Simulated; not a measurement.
# CH6AlMgN at 2 levels of theory: results, times and hardware

CH6AlMgN has 10 atoms, and is taken here as neutral and with spin multiplicity 1. A run at the r²SCAN-D4/def2-SVP level (94 basis functions) finished in 2.0 s, on 2 threads of an Arm Neoverse V1.

Neighbour distances include: Mg–Al 2.84 Å, Al–N 1.75 Å, Mg–N 1.97 Å, C–N 1.46 Å. Single points, run with an electronic-structure code. Hardware for each run: 2 threads of an Arm Neoverse V1.

| Method | Basis | Energy (hartree) | Wall time | Notes |
| --- | --- | --- | --- | --- |
| r²SCAN-D4 | def2-SVP (94 functions) | −538.63787 | 2.0 s | no search from other starts |
| HF | STO-3G (34 functions) | −530.74266 | 0.14 s |  |

No ratio is drawn from the two times, since the runs differ in settings.

The r²SCAN-D4/def2-SVP run was launched with `dft run input.yaml --threads 2 --pin off --max-ram 4350MiB --events-out events.jsonl --progress --plain --runs-dir runs`.

Times are wall-clock times, each measured once on a host shared with other jobs, which makes it rough. The program was a development build of December 2026, and later builds may differ in speed. Unless noted, its times include a search for a lower state from other starts. Results belong to these settings; their convergence is not shown here.
